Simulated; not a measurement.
# BSnH4OF: results and run times by method

BSnH4OF (SMILES O[BH][SnH2][F]) has 8 atoms, and is taken here as neutral and with spin multiplicity 3, which need not be its ground state. A run at the B2GP-PLYP/def2-TZVPD level (209 basis functions) finished in 14 s, on 2 threads of an AMD EPYC 7B13 (Zen 3). Every run below took under a minute.

Neighbour distances include: Sn–F 1.98 Å, B–Sn 2.27 Å, B–O 1.33 Å, Sn–H 1.71 Å. Single points, computed with an electronic-structure code. Settings: unrestricted. Hardware for each run: 2 threads of an AMD EPYC 7B13 (Zen 3).

| Method | Basis | Energy (hartree) | Dipole (D) | Wall time | Notes |
| --- | --- | --- | --- | --- | --- |
| RPBE-D3(BJ) | x2c-TZVPPall (209 functions) | −6379.06327 | 2.52 | 11 s | scalar-relativistic; also forces |
| ωB97X-V | def2-SVP (88 functions) | −416.25387 | 3.07 | 27 s | core potential; also forces |
| B2GP-PLYP | def2-TZVPD (209 functions) | −416.17328 | – | 14 s | 7 frozen orbitals; core potential |

No ratio to RPBE-D3(BJ)/x2c-TZVPPall is drawn for ωB97X-V/def2-SVP or B2GP-PLYP/def2-TZVPD, since the runs differ in settings.

The B2GP-PLYP/def2-TZVPD run was launched with `dft run in.yaml --threads 2 --pin off --events-out ev --progress --plain --max-ram 4352MiB`.

Each time is the wall time of a single run on a shared host, where other jobs can slow it. The times of the program are those of a development build of December 2026. Unless noted, its times include a search for a lower state from other starts. The results hold for the settings shown, and need not be converged.
